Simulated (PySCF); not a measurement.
# C2H5FN: results and run times by method

C2H5FN (SMILES CC#[NH+].F) has 9 atoms, and is taken here with a charge of +1 and with spin multiplicity 1. An NMR calculation at the PBE0/pcSseg-2 level (214 basis functions) took 48 s in PySCF, on 1 thread of an Arm Neoverse N1.

Neighbour distances include: C–N 1.15 Å, C–C 1.43 Å, F–H 0.92 Å, N–H 1.01 Å. No bond of normal length joins C2H4N and HF, which come within 2.41 Å. TDDFT calculation with polarisability, computed with PySCF 2.14.0 (with in-house routines). Settings: def2-SVPD (123 functions); density fitting. CAM-B3LYP (6 singlets and 2 triplets) took 20 s on 1 thread of an Arm Neoverse N1. Result: lowest singlet excitation 8.00 eV, HOMO–LUMO gap 12.56 eV.

The geometry is the same as above. NMR calculation with field gradients, run with PySCF 2.14.0 (with in-house routines). Settings: pcSseg-2 (214 functions); density fitting. PBE0 took 48 s on 1 thread of an Arm Neoverse N1. Result: mean C shielding 122.6 ppm, mean H shielding 27.34 ppm, HOMO–LUMO gap 9.72 eV.

Each time is the wall time of a single run on a host shared with other jobs, which makes it rough. Results belong to these settings; their convergence is not shown here.
